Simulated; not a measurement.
# Timings for SrCu3Ge: PBE and r²SCAN

The system is a crystal of composition SrCu3Ge. A run at the r²SCAN level (5 atoms, 10×10×10 k mesh) needed 2.0 min, on 1 thread of an Arm Neoverse V1.

Cell: 5 atoms, space group I4mm, edges of 5.687 Å, angles of 134.3°, 134.3° and 66.7°, 18.56 Å³ per atom. Single points with forces and stress, computed with an electronic-structure code. Settings: a 10×10×10 k mesh; no spin polarisation. Hardware for each run: 1 thread of an Arm Neoverse V1.

| Method | Basis | Gap (eV) | Pressure (GPa) | Largest force (eV/Å) | Wall time | Notes |
| --- | --- | --- | --- | --- | --- | --- |
| PBE | PAW, 420 eV | none | 0.0 | 0.001 | 3.9 min | also bands on a path, DOS, Bader charges and populations |
| r²SCAN | PAW, 500 eV | none | −2.4 | 0.127 | 2.0 min |  |

No cost ratio is given, since the runs differ in settings.

The r²SCAN run was launched with `dft run input.yaml --threads 1 --pin off --max-ram 2560MiB --backend cpu --events-out ev --progress --plain --runs-dir out`.

Each time is the wall time of a single run on a host shared with other jobs, which makes it rough. The times of the program are those of a development build of December 2026. Results belong to these settings; their convergence is not shown here.
